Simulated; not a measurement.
# The cost of calculations on TcN

The system is a crystal of composition TcN. A run at the r²SCAN level (6 atoms, 7×7×7 k mesh) took 23 s, on 2 threads of an Arm Neoverse V1. Every run below took under a minute.

Cell: 6 atoms, space group Pm-3m, edges of 4.018 Å, angles of 90°, 10.81 Å³ per atom. Single points with forces and stress, computed with an electronic-structure code. Settings: a 7×7×7 k mesh; no spin polarisation.

| Method | Basis | Gap (eV) | Pressure (GPa) | Wall time | Hardware | Notes |
| --- | --- | --- | --- | --- | --- | --- |
| PBE | PAW, 500 eV | none | 4.4 | 5.4 s | 2 threads, Intel Xeon at 2.8 GHz (Skylake/Cascade Lake) |  |
| r²SCAN | PAW (another set), 870 eV | none | −0.1 | 23 s | 2 threads, Arm Neoverse V1 | also bands on a path |

No ratio is drawn from the two times, since the runs differ in hardware and settings. A busy host probably lengthened the run of PBE.

The r²SCAN run was launched with `dft run input.yaml --threads 2 --pin off --max-ram 5120MiB --backend cpu --events-out ev --progress --plain --runs-dir out`.

Each time is the wall time of a single run on a shared host, where other jobs can slow it. The times of the program are those of a development build of December 2026. Results belong to these settings; their convergence is not shown here.
